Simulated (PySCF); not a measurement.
# What LDA and PBE0 cost for C6H14N

C6H14N (SMILES CC(C)[NH+]1CCC1) has 21 atoms, and is taken here with a charge of +1 and with spin multiplicity 1. A TDDFT calculation at the PBE0/def2-SVPD level (252 basis functions) needed 90 s in PySCF, on 1 thread of an Arm Neoverse N1.

Neighbour distances: C–N 1.49 Å, C–C 1.52 to 1.53 Å, N–H 1.02 Å, C–H 1.09 Å. TDDFT calculations with polarisability, computed with PySCF 2.14.0 (with in-house routines). Settings: def2-SVPD (252 functions); density fitting. Each run used 1 thread of an Arm Neoverse N1.

| Method | Lowest singlet excitation (eV) | HOMO–LUMO gap (eV) | Wall time | Notes |
| --- | --- | --- | --- | --- |
| LDA | 7.82 | 7.79 | 54 s | 1 singlet and 2 triplets; Tamm–Dancoff |
| PBE0 | 8.95 | 10.20 | 90 s | 6 singlets and 2 triplets; also fields on a grid |

No ratio is drawn from the two times, since the runs differ in settings.

Each time is the wall time of a single run on a shared host, where other jobs can slow it. Results belong to these settings; their convergence is not shown here.
